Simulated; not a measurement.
# What r²SCAN and HSE06 cost for ZnSn16O32

The system is a supercell of composition ZnSn16O32 with a charge of +2 per cell. A run at the HSE06 level (49 atoms, 1×1×1 shifted k mesh) needed 47 s, on one NVIDIA H100 GPU and 4 threads of an AMD EPYC 7R13 (Zen 3). Every run below took under a minute.

Cell: 49 atoms, edges of 9.538, 9.538 and 6.424 Å, angles of 90°, 11.93 Å³ per atom. Single points with forces, populations and analysis of states, run with an electronic-structure code. Settings: a 1×1×1 shifted k mesh; no spin polarisation; symmetry off. Hardware for each run: one NVIDIA H100 GPU and 4 threads of an AMD EPYC 7R13 (Zen 3).
- r²SCAN (plane waves to 500 eV with PAW): 10 s; gap 3.13 eV, largest force 0.097 eV/Å
- HSE06 (plane waves to 420 eV with PAW): 47 s; gap 4.30 eV, largest force 0.148 eV/Å

No ratio is drawn from the two times, since the runs differ in settings.

The HSE06 run was launched with `dft run in.yaml --threads 4 --pin off --max-ram 61750MiB --runs-dir r --events-out ev --progress --plain --backend cuda --devices 0, --max-vram 37GiB`.

Times are wall-clock times, each measured once on a host shared with other jobs, which makes it rough. Other jobs may have used the GPU too. The program was a development build of December 2026, and later builds may differ in speed. Gaps lie between the cell's highest filled and lowest empty level on the k mesh. The 1×1×1 mesh is coarse, and a denser one would cost more. Results belong to these settings; their convergence is not shown here.
